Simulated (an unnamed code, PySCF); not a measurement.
# C4H5F3O2 at 6 levels of theory: results, times and hardware

C4H5F3O2 (SMILES O=C(O)CCC(F)(F)F) has 14 atoms, and is taken here as neutral and with spin multiplicity 1. A run at the CCSD(T)/def2-SVP level (151 basis functions) finished in 69 s in the unnamed code, on 4 threads of an Arm Neoverse V1.

Neighbour distances include: C–F 1.34 Å, C–O 1.20 to 1.33 Å, C–C 1.52 to 1.53 Å, O–H 0.97 Å. NMR calculations, computed with PySCF 2.14.0 (with in-house routines). Settings: density fitting. Hardware for each run: 1 thread of an Intel Xeon Platinum 8581C (Emerald Rapids).

| Method | Basis | Mean C shielding (ppm) | Mean H shielding (ppm) | HOMO–LUMO gap (eV) | Notes |
| --- | --- | --- | --- | --- | --- |
| OLYP | ANO-RCC-VDZP (151 functions) | 94.8 | 28.38 | 5.52 |  |
| PBE0 | pcSseg-1 (178 functions) | 92.7 | 28.38 | 8.45 | also field gradients and fields on a grid |
| ωB97X | pcSseg-1 (178 functions) | 93.6 | 28.12 | 13.46 | continuum solvent, water |

No ratio to OLYP/ANO-RCC-VDZP is drawn for PBE0/pcSseg-1 or ωB97X/pcSseg-1, since the runs differ in settings.

Another geometry was used too. Neighbour distances include: C–F 1.34 to 1.35 Å, C–O 1.21 to 1.35 Å, C–C 1.50 to 1.52 Å, O–H 0.97 Å. Single points, run with the unnamed code. Each one ran with 4 threads of an Arm Neoverse V1.

| Method | Basis | Energy (hartree) | Correlation energy (hartree) | Wall time | Notes |
| --- | --- | --- | --- | --- | --- |
| MP2 | def2-TZVPP (349 functions) | −604.58874 | −1.85720 | 11 s | 9 frozen orbitals |
| CCSD(T) | def2-SVP (151 functions) | −603.53018 | −1.52877 | 69 s | 9 frozen orbitals |

No cost ratio is given, since the runs differ in settings.

Another geometry was used too. Neighbour distances include: C–F 1.34 Å, C–O 1.20 to 1.33 Å, C–C 1.51 to 1.53 Å, O–H 0.97 Å. Single point, run with the unnamed code. Settings: def2-SVP (151 functions); no search from other starts. r²SCAN-D4 took 2.0 s on 4 threads of an Arm Neoverse V1. Result: energy −604.71330 hartree.

The CCSD(T)/def2-SVP run was launched with `dft run input.yaml --threads 4 --pin off --max-ram 7830MiB --events-out events.jsonl --progress --plain --runs-dir runs`.

Times are wall-clock times, each measured once on a shared host, where other jobs can slow it. The times of the unnamed code are those of a development build of December 2026. Unless noted, its times include a search for a lower state from other starts. Results belong to these settings; their convergence is not shown here.
